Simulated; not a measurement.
# How long does CCSD(T) take for Na2AlH?

Na2AlH has 4 atoms, and is taken here as neutral and with spin multiplicity 1. A run at the CCSD(T)/def2-TZVPP level (120 basis functions) finished in 11 s, on 2 threads of an Arm Neoverse V2. Every run below took under a minute.

Neighbour distances: Na–Al 3.16 to 3.20 Å, Na–Na 3.30 Å, Al–H 1.73 Å, Na–H 2.24 Å. Single points, run with an electronic-structure code. Settings: def2-TZVPP (120 functions). Hardware for each run: 2 threads of an Arm Neoverse V2.

| Method | Energy (hartree) | Correlation energy (hartree) | HOMO–LUMO gap (eV) | Wall time | Notes |
| --- | --- | --- | --- | --- | --- |
| PBE-D4 | −567.22760 | – | – | 1.2 s |  |
| r²SCAN-D4 | −567.49385 | – | – | 2.3 s |  |
| B3LYP-D4 | −567.64898 | – | – | 1.6 s |  |
| PBE0-D4 | −567.27401 | – | 2.16 | 1.4 s |  |
| ωB97M-V | −567.53395 | – | – | 6.0 s |  |
| CCSD(T) | −566.64590 | −0.47143 | – | 11 s | 7 frozen orbitals |

On like hardware and at like settings, r²SCAN-D4 took about 1.9 times as long as PBE-D4, ωB97M-V about 5.0 times and CCSD(T) about 8.8 times.

The CCSD(T) run was launched with `dft run in.yaml --threads 2 --pin off --events-out ev --progress --plain --max-ram 4352MiB`.

Times are wall-clock times, each measured once on a shared host, where other jobs can slow it. The times of the program are those of a development build of December 2026. Unless noted, its times include a search for a lower state from other starts. Results belong to these settings; their convergence is not shown here.
